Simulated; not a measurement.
# What PBE and PBE0 cost for CrSO3

CrSO3 has 5 atoms, and is taken here with a charge of −2 and with spin multiplicity 3, which need not be its ground state. A run at the PBE0-D4/def2-TZVPD level (214 basis functions) needed 32 s, on 4 threads of an Arm Neoverse V1. Every run below took under a minute.

Neighbour distances: Cr–S 2.20 Å, Cr–O 1.62 to 1.63 Å. Single points, run with an electronic-structure code. Settings: def2-TZVPD (214 functions); unrestricted; no search from other starts. Each run used 4 threads of an Arm Neoverse V1.
- PBE-D4 (started from an earlier run): 16 s; energy −1667.91323 hartree
- r²SCAN-D4 (started from an earlier run): 41 s; energy −1668.34238 hartree
- PBE0-D4: 32 s; energy −1667.84673 hartree

No ratio to PBE-D4 is drawn for r²SCAN-D4 or PBE0-D4, because of different settings or a start from an earlier run. The highest filled level lies above zero in at least one run, where the extra charge is then held only by the finite basis.

The PBE0-D4 run was launched with `dft run in.yaml --threads 4 --pin off --events-out ev --progress --plain --max-ram 3916MiB`.

Times are wall-clock times, each measured once on a host shared with other jobs, which makes it rough. The program was a development build of December 2026, and later builds may differ in speed. The results hold for the settings shown, and need not be converged.
